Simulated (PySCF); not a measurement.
# C8H6O2S: results and run times by method

C8H6O2S (SMILES O=S1(=O)C=Cc2ccccc21) has 17 atoms, and is taken here as neutral and with spin multiplicity 1. An NMR calculation at the PBE0/pcSseg-1 level (224 basis functions) finished in 1.8 min in PySCF, on 1 thread of an Intel Xeon at 2.5 GHz.

Neighbour distances: S–O 1.46 Å, C–S 1.78 to 1.79 Å, C–C 1.34 to 1.47 Å, C–H 1.09 Å. NMR calculations, computed with PySCF 2.14.0 (with in-house routines). Settings: density fitting.

| Method | Basis | Mean C shielding (ppm) | Mean H shielding (ppm) | HOMO–LUMO gap (eV) | Wall time | Hardware | Notes |
| --- | --- | --- | --- | --- | --- | --- | --- |
| PBE0 | pcSseg-1 (224 functions) | 47.0 | 23.55 | 5.15 | 1.8 min | 1 thread, Intel Xeon at 2.5 GHz | continuum solvent, dichloromethane |
| WP04 | pcSseg-2 (487 functions) | 31.6 | 24.49 | 4.22 | 93 s | 2 threads, Intel Xeon Platinum 8488C (Sapphire Rapids) |  |

No ratio is drawn from the two times, since the runs differ in hardware and settings.

Times are wall-clock times, each measured once on a host shared with other jobs, which makes it rough. Results belong to these settings; their convergence is not shown here.
